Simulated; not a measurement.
Timings for ReF6: LDA, CCSD(T) and more

ReF6 (SMILES [F][Re]([F])([F])([F])([F])[F]) has 7 atoms, and is taken here as neutral and with spin multiplicity 2. A run at the CCSD(T)/def2-TZVPP level (242 basis functions) took 29 s, on one NVIDIA H100 GPU and 2 threads of an AMD EPYC 7R13 (Zen 3).

Neighbour distances: Re–F 1.83 Å. Single points, computed with an electronic-structure code. Settings: unrestricted; core potential.

Method     Basis                       Energy (hartree)  Correlation energy (hartree)  Wall time  Hardware                                            Notes
LDA        def2-TZVPP (242 functions)  −673.94546        –                             19 s       2 threads, AMD EPYC 7R13 (Zen 3)
revPBE-D4  def2-TZVPP (242 functions)  −677.70586        –                             29 s       2 threads, AMD EPYC 7R13 (Zen 3)
B97M-V     def2-TZVPP (242 functions)  −677.59188        –                             2.0 min    2 threads, AMD EPYC 7R13 (Zen 3)
r²SCAN-D4  def2-TZVPP (242 functions)  −677.62892        –                             70 s       2 threads, AMD EPYC 7R13 (Zen 3)                    also forces
BHLYP-D4   def2-TZVPP (242 functions)  −677.40173        –                             58 s       2 threads, AMD EPYC 7R13 (Zen 3)
HSE06-D4   def2-TZVPP (242 functions)  −677.19047        –                             57 s       2 threads, AMD EPYC 7R13 (Zen 3)
PBE0-D4    def2-TZVPP (242 functions)  −677.21462        –                             53 s       2 threads, AMD EPYC 7R13 (Zen 3)
PBE-QIDH   def2-TZVPP (242 functions)  −677.01865        –                             88 s       2 threads, AMD EPYC 7R13 (Zen 3)                    6 frozen orbitals
MP2        def2-QZVPP (430 functions)  −676.81580        −2.27172                      26 s       1 × NVIDIA H100 + 2 threads, AMD EPYC 7R13 (Zen 3)  6 frozen orbitals
RPA@PBE    def2-TZVPP (242 functions)  −677.36557        −3.01579                      74 s       2 threads, AMD EPYC 7R13 (Zen 3)                    6 frozen orbitals
CCSD(T)    def2-TZVPP (242 functions)  −676.61016        −2.09624                      29 s       1 × NVIDIA H100 + 2 threads, AMD EPYC 7R13 (Zen 3)  6 frozen orbitals

No ratio to LDA/def2-TZVPP is drawn for the higher levels, because of different hardware or settings or searches for a lower state.

The CCSD(T)/def2-TZVPP run was launched with:
    dft run in.yaml --threads 2 --pin off --events-out ev --progress --plain --max-ram 32768MiB --backend cuda --devices 0, --max-vram 18GiB

Times are wall-clock times, each measured once on a shared host, where other jobs can slow it. Other jobs may have used the GPU too. The times of the program are those of a development build of December 2026. Unless noted, its times include a search for a lower state from other starts. Results belong to these settings; their convergence is not shown here.
